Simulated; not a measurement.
# The cost of calculations on NaSiH3O

NaSiH3O has 6 atoms, and is taken here as neutral and with spin multiplicity 1. A run at the CCSD(T)/def2-TZVPP level (147 basis functions) finished in 20 s, on 2 threads of an Arm Neoverse V2. Every run below took under a minute.

Neighbour distances: Si–O 1.59 Å, Na–O 1.98 Å, Si–H 1.51 Å. Single points, computed with an electronic-structure code. Settings: def2-TZVPP (147 functions). Hardware for each run: 2 threads of an Arm Neoverse V2.

| Method | Energy (hartree) | Correlation energy (hartree) | HOMO–LUMO gap (eV) | Wall time | Notes |
| --- | --- | --- | --- | --- | --- |
| PBE-D4 | −528.56822 | – | – | 1.5 s |  |
| r²SCAN-D4 | −528.82800 | – | – | 2.9 s |  |
| B3LYP-D4 | −528.96705 | – | – | 2.1 s |  |
| PBE0-D4 | −528.61287 | – | 4.56 | 1.8 s |  |
| ωB97M-V | −528.85601 | – | – | 7.5 s |  |
| CCSD(T) | −528.09589 | −0.58717 | – | 20 s | 7 frozen orbitals |

At the same numerical settings on the same kind of machine, r²SCAN-D4 took about 1.9 times as long as PBE-D4, ωB97M-V about 5.0 times and CCSD(T) about 13 times.

The CCSD(T) run was launched with `dft run in.yaml --threads 2 --pin off --events-out ev --progress --plain --max-ram 4352MiB`.

Each time is the wall time of a single run on a host shared with other jobs, which makes it rough. The program was a development build of December 2026, and later builds may differ in speed. Unless noted, its times include a search for a lower state from other starts. Results belong to these settings; their convergence is not shown here.
